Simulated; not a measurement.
Timings for C4H5FOSe: HF and r²SCAN

C4H5FOSe (SMILES FC1=COCC[Se]1) has 12 atoms, and is taken here as neutral and with spin multiplicity 1. A run at the r²SCAN-D4/def2-SVP level (141 basis functions) needed 2.2 s, on 4 threads of an Arm Neoverse V1. Every run below took under ten seconds.

Neighbour distances include: C–Se 1.90 to 1.97 Å, C–F 1.35 Å, C–O 1.36 to 1.41 Å, C–C 1.33 to 1.52 Å. Single points, computed with an electronic-structure code. Each run used 4 threads of an Arm Neoverse V1.

Method     Basis                     Energy (hartree)  Wall time  Notes
r²SCAN-D4  def2-SVP (141 functions)  −2731.28847       2.2 s      no search from other starts
HF         STO-3G (53 functions)     −2697.94711       0.26 s

No ratio is drawn from the two times, since the runs differ in settings.

The r²SCAN-D4/def2-SVP run was launched with:
    dft run input.yaml --threads 4 --pin off --max-ram 7830MiB --events-out events.jsonl --progress --plain --runs-dir runs

Times are wall-clock times, each measured once on a shared host, where other jobs can slow it. The program was a development build of December 2026, and later builds may differ in speed. Unless noted, its times include a search for a lower state from other starts. Results belong to these settings; their convergence is not shown here.
